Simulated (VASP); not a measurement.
# The cost of calculations on BaCo

The system is a crystal of composition BaCo. A run at the r²SCAN level (2 atoms, 7×7×4 k mesh) took 84 s in VASP, with 1 MPI rank on an Intel Xeon.

Cell: 2 atoms, space group P-6m2, edges of 3.229, 3.229 and 5.273 Å, angles of 90°, 90° and 120°, 23.81 Å³ per atom. Single points with forces and stress, run with VASP 6.6.1. Settings: a 7×7×4 k mesh; no spin polarisation.
- PBE (plane waves to 600 eV with PAW (Ba_sv, Co)): 57 s with 1 MPI rank on an Intel Xeon Platinum 8259CL (Cascade Lake); no gap, pressure 2.4 GPa
- r²SCAN (plane waves to 660 eV with PAW (Ba_sv, Co)): 84 s with 1 MPI rank on an Intel Xeon; no gap, pressure 1.2 GPa

No ratio is drawn from the two times, since the runs differ in hardware and settings. The time of r²SCAN includes a first step with PBE, which took 19 s.

Each step of the r²SCAN run was launched with `mpirun -np 1 vasp_std > vasp.out`.

Times are wall-clock times, each measured once on a host shared with other jobs, which makes it rough. Results belong to these settings; their convergence is not shown here.
